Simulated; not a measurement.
# AlC62 at 2 levels of theory: results, times and hardware

The system is a supercell of composition AlC62 with a charge of +1 per cell. A run at the r²SCAN level (63 atoms, 1×1×1 shifted k mesh) needed 54 s, on 7 threads of an Arm Neoverse V2.

Starting cell: 63 atoms, edges of 7.108 Å, angles of 90°, 5.70 Å³ per atom. Relaxation of the atoms, run with an electronic-structure code. Further output: populations. Settings: plane waves to 420 eV with PAW; a 1×1×1 shifted k mesh; spin-polarised; symmetry off. PBEsol took 34 s on 7 threads of an Arm Neoverse V2. Result: gap 0.72 eV.

Cell: 63 atoms, edges of 7.108 Å, angles of 90°, 5.70 Å³ per atom. Its atoms' positions may differ from those above. Single point with forces, populations and analysis of states, computed with an electronic-structure code. Settings: plane waves to 500 eV with PAW; a 1×1×1 shifted k mesh; spin-polarised; symmetry off. r²SCAN took 54 s on 7 threads of an Arm Neoverse V2. Result: gap 1.18 eV, largest force 0.289 eV/Å.

The r²SCAN run was launched with `dft run in.yaml --threads 7 --pin off --max-ram 13300MiB --runs-dir r --events-out ev --progress --plain`.

Each time is the wall time of a single run on a shared host, where other jobs can slow it. The times of the program are those of a development build of December 2026. With spin, its times can include a search for a lower state. Gaps lie between the cell's highest filled and lowest empty level on the k mesh. The 1×1×1 mesh is coarse, and a denser one would cost more. Some runs may not have reached the lowest state. Results belong to these settings; their convergence is not shown here.
